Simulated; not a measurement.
# How long does r²SCAN take for C4H7BF2Se?

C4H7BF2Se (SMILES FB(F)CC1CC[Se]1) has 15 atoms, and is taken here as neutral and with spin multiplicity 1. A run at the r²SCAN-D4/def2-SVP level (165 basis functions) took 2.3 s, on 4 threads of an Arm Neoverse V2. Every run below took under ten seconds.

Neighbour distances include: C–Se 1.99 to 2.01 Å, B–F 1.32 Å, C–C 1.52 to 1.53 Å, B–C 1.58 Å. Single points, run with an electronic-structure code. Each run used 4 threads of an Arm Neoverse V2.
- r²SCAN-D4 (def2-SVP, 165 functions; no search from other starts): 2.3 s; energy −2782.06126 hartree
- HF (STO-3G, 60 functions): 0.28 s; energy −2747.84416 hartree

No ratio is drawn from the two times, since the runs differ in settings.

The r²SCAN-D4/def2-SVP run was launched with `dft run input.yaml --threads 4 --pin off --max-ram 7830MiB --events-out events.jsonl --progress --plain --runs-dir runs`.

Times are wall-clock times, each measured once on a shared host, where other jobs can slow it. The program was a development build of December 2026, and later builds may differ in speed. Unless noted, its times include a search for a lower state from other starts. Results belong to these settings; their convergence is not shown here.
